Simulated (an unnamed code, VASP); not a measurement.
# PtPd2Sb2: results and run times by method

The system is a crystal of composition PtPd2Sb2. A relaxation of cell and atoms at the r²SCAN+rVV10 level (10 atoms, 12×12×2 k mesh) finished in 1.7 min in the unnamed code, on 4 threads of an Arm Neoverse V2.

Starting cell: 10 atoms, space group P6_3/mmc, edges of 3.790, 3.790 and 15.737 Å, angles of 90°, 90° and 120°, 19.58 Å³ per atom. Relaxation of cell and atoms, computed with the unnamed code. Settings: plane waves to 500 eV with PAW; a 12×12×2 k mesh; no spin polarisation. r²SCAN+rVV10 took 1.7 min on 4 threads of an Arm Neoverse V2. Result: relaxed volume 19.73 Å³/atom, no gap.

The cell is the same as at the start above. Single point with forces and stress, run with VASP 6.6.1. Settings: plane waves to 500 eV with PAW (Pd, Pt, Sb); a 6×6×2 k mesh; no spin polarisation; PBEsol with 1 MPI rank on an Intel Xeon. Result: no gap, pressure −0.1 GPa, largest force 0.010 eV/Å.

The r²SCAN+rVV10 run was launched with `dft run input.yaml --threads 4 --pin off --max-ram 4608MiB --backend cpu --events-out ev --progress --plain --runs-dir out`.

Each time is the wall time of a single run on a shared host, where other jobs can slow it. The unnamed code was a development build of December 2026, and later builds may differ in speed. Results belong to these settings; their convergence is not shown here.
